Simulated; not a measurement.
# The cost of calculations on SnAsPH5

SnAsPH5 (SMILES [PH-][AsH2+][SnH2]) has 8 atoms, and is taken here as neutral and with spin multiplicity 2. A run at the r²SCAN-D4/def2-SVP level (101 basis functions) took 3.6 s, on 2 threads of an Arm Neoverse V2. Every run below took under ten seconds.

Neighbour distances include: Sn–As 2.68 Å, As–P 2.23 Å, Sn–H 1.79 Å, As–H 1.48 Å. Single points, run with an electronic-structure code. Settings: unrestricted. Each one ran with 2 threads of an Arm Neoverse V2.
- r²SCAN-D4 (def2-SVP, 101 functions; no search from other starts; core potential): 3.6 s; energy −2794.13000 hartree
- HF (STO-3G, 59 functions): 0.88 s; energy −8512.33430 hartree

No cost ratio is given, since the runs differ in settings.

The r²SCAN-D4/def2-SVP run was launched with `dft run input.yaml --threads 2 --pin off --max-ram 4350MiB --events-out events.jsonl --progress --plain --runs-dir runs`.

Each time is the wall time of a single run on a shared host, where other jobs can slow it. The times of the program are those of a development build of December 2026. Unless noted, its times include a search for a lower state from other starts. Results belong to these settings; their convergence is not shown here.
